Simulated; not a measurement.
# Timings for GaH3S2: PBE, CCSD(T) and more

GaH3S2 (SMILES [SH][GaH][SH]) has 6 atoms, and is taken here as neutral and with spin multiplicity 1. A run at the CCSD(T)/def2-QZVPP level (319 basis functions) needed 5.0 s, on one NVIDIA H100 GPU and 2 threads of an AMD EPYC 7R13 (Zen 3). Every run below took under ten seconds.

Neighbour distances: Ga–S 2.20 Å, Ga–H 1.56 Å, S–H 1.34 Å. Single points, computed with an electronic-structure code.

| Method | Basis | Energy (hartree) | Correlation energy (hartree) | HOMO–LUMO gap (eV) | Dipole (D) | Wall time | Hardware | Notes |
| --- | --- | --- | --- | --- | --- | --- | --- | --- |
| PBE-D4 | def2-TZVPP (174 functions) | −2722.50710 | – | 4.41 | 1.87 | 2.5 s | 2 threads, AMD EPYC 7R13 (Zen 3) | also forces |
| r²SCAN-D4 | def2-TZVPP (174 functions) | −2723.07768 | – | 4.91 | 2.01 | 3.9 s | 2 threads, AMD EPYC 7R13 (Zen 3) | also forces |
| B3LYP-D4 | def2-TZVPP (174 functions) | −2723.23690 | – | 5.84 | 1.95 | 4.4 s | 2 threads, AMD EPYC 7R13 (Zen 3) | also forces |
| PBE0-D4 | def2-TZVPP (174 functions) | −2722.61316 | – | 6.33 | – | 2.8 s | 2 threads, AMD EPYC 7R13 (Zen 3) |  |
| ωB97M-V | def2-TZVPP (174 functions) | −2722.98524 | – | 10.19 | 2.03 | 9.5 s | 2 threads, AMD EPYC 7R13 (Zen 3) | also forces |
| B2PLYP | def2-TZVPP (174 functions) | −2722.51903 | – | – | – | 4.5 s | 2 threads, AMD EPYC 7R13 (Zen 3) | 19 frozen orbitals |
| CCSD(T) | def2-TZVPP (174 functions) | −2720.80611 | −0.64515 | – | – | 2.5 s | 1 × NVIDIA H100 + 2 threads, AMD EPYC 7R13 (Zen 3) | 19 frozen orbitals |
| CCSD(T) | def2-QZVPP (319 functions) | −2721.13113 | −0.90765 | – | – | 5.0 s | 1 × NVIDIA H100 + 2 threads, AMD EPYC 7R13 (Zen 3) | 19 frozen orbitals |

No ratio to PBE-D4/def2-TZVPP is drawn for the higher levels, because of different hardware or settings or possibly different loads on the hosts.

The CCSD(T)/def2-QZVPP run was launched with `dft run in.yaml --threads 2 --pin off --events-out ev --progress --plain --max-ram 20480MiB --backend cuda --devices 0, --max-vram 18GiB`.

Each time is the wall time of a single run on a host shared with other jobs, which makes it rough. Other jobs may have used the GPU too. The times of the program are those of a development build of December 2026. Unless noted, its times include a search for a lower state from other starts. The results hold for the settings shown, and need not be converged.
